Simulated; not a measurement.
The cost of calculations on C2H3CuFN

C2H3CuFN has 8 atoms, and is taken here as neutral and with spin multiplicity 1. A run at the CCSD(T)/def2-TZVP level (187 basis functions) took 58 s, on 4 threads of an Arm Neoverse V1, building on an earlier run. Every run below took under a minute.

Neighbour distances: Cu–F 1.75 Å, Cu–C 1.77 Å, C–N 1.18 to 1.41 Å, C–H 1.11 Å. Single points, computed with an electronic-structure code. Settings: def2-TZVP (187 functions); no search from other starts; started from an earlier run. Each run used 4 threads of an Arm Neoverse V1.

Method     Energy (hartree)  Correlation energy (hartree)  HOMO–LUMO gap (eV)  Dipole (D)  Wall time  Notes
LDA        −1868.71022       –                             3.81                –           0.95 s
PBE-D4     −1872.77109       –                             3.77                –           1.6 s
r²SCAN-D4  −1873.13524       –                             4.03                9.03        3.7 s      also forces
HF         −1870.39317       –                             13.44               –           1.4 s
LC-ωPBE    −1872.90041       –                             11.15               –           1.9 s
PBE0-D4    −1872.75615       –                             6.03                –           2.4 s
ωB97X-V    −1873.01609       –                             10.71               –           6.0 s
RPA@PBE    −1872.04725       −1.75685                      –                   –           3.5 s      13 frozen orbitals
CCSD(T)    −1871.62407       −1.23089                      –                   –           58 s       13 frozen orbitals

No ratio to PBE-D4 is drawn for the higher levels, because of different settings or a start from an earlier run.

The CCSD(T) run was launched with:
    dft run in.yaml --threads 4 --pin off --events-out ev --progress --plain --max-ram 3916MiB

Each time is the wall time of a single run on a host shared with other jobs, which makes it rough. The program was a development build of December 2026, and later builds may differ in speed. The results hold for the settings shown, and need not be converged.
